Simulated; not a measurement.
# What BLYP and CCSD(T) cost for CH9NSi2

CH9NSi2 (SMILES NC[SiH2][SiH3]) has 13 atoms, and is taken here as neutral and with spin multiplicity 1. A run at the CCSD(T)/def2-TZVPP level (272 basis functions) took 2.6 min, on 4 threads of an Arm Neoverse V2.

Neighbour distances include: Si–Si 2.34 Å, Si–C 1.89 Å, C–N 1.46 Å, Si–H 1.49 Å. Single points, run with an electronic-structure code. Each run used 4 threads of an Arm Neoverse V2.

| Method | Basis | Energy (hartree) | Correlation energy (hartree) | HOMO–LUMO gap (eV) | Dipole (D) | Wall time | Notes |
| --- | --- | --- | --- | --- | --- | --- | --- |
| BLYP-D4 | def2-TZVPP (272 functions) | −677.25451 | – | 4.93 | – | 2.4 s |  |
| revPBE-D4 | def2-TZVPP (272 functions) | −677.17332 | – | 4.93 | – | 2.4 s |  |
| B97M-V | def2-TZVPP (272 functions) | −677.13975 | – | 5.42 | – | 11 s |  |
| r²SCAN-D4 | def2-TZVPP (272 functions) | −677.18495 | – | 5.47 | 1.63 | 5.5 s | also forces |
| HSE06-D4 | def2-TZVPP (272 functions) | −676.92294 | – | 6.38 | – | 3.8 s |  |
| PBE0-D4 | def2-TZVPP (272 functions) | −676.94289 | – | 7.16 | – | 3.4 s |  |
| r²SCAN0-D4 | def2-TZVPP (272 functions) | −677.16924 | – | 7.55 | – | 6.0 s |  |
| PBE-QIDH | def2-TZVPP (272 functions) | −676.75116 | – | – | – | 6.5 s | 12 frozen orbitals |
| MP2 | def2-QZVPP (524 functions) | −676.18239 | −0.69441 | – | – | 29 s | 12 frozen orbitals |
| RPA@PBE | def2-TZVPP (272 functions) | −676.58042 | −1.16909 | – | – | 6.5 s | 12 frozen orbitals |
| CCSD(T) | def2-TZVPP (272 functions) | −676.20332 | −0.73815 | – | – | 2.6 min | 12 frozen orbitals |

With matching settings and hardware, PBE-QIDH/def2-TZVPP took about 2.7 times as long as BLYP-D4/def2-TZVPP, RPA@PBE/def2-TZVPP about 2.7 times and CCSD(T)/def2-TZVPP about 64 times. No ratio to BLYP-D4/def2-TZVPP is drawn for r²SCAN-D4/def2-TZVPP or MP2/def2-QZVPP, since the runs differ in settings.

The CCSD(T)/def2-TZVPP run was launched with `dft run in.yaml --threads 4 --pin off --events-out ev --progress --plain --max-ram 10444MiB`.

Each time is the wall time of a single run on a host shared with other jobs, which makes it rough. The program was a development build of December 2026, and later builds may differ in speed. Unless noted, its times include a search for a lower state from other starts. Results belong to these settings; their convergence is not shown here.
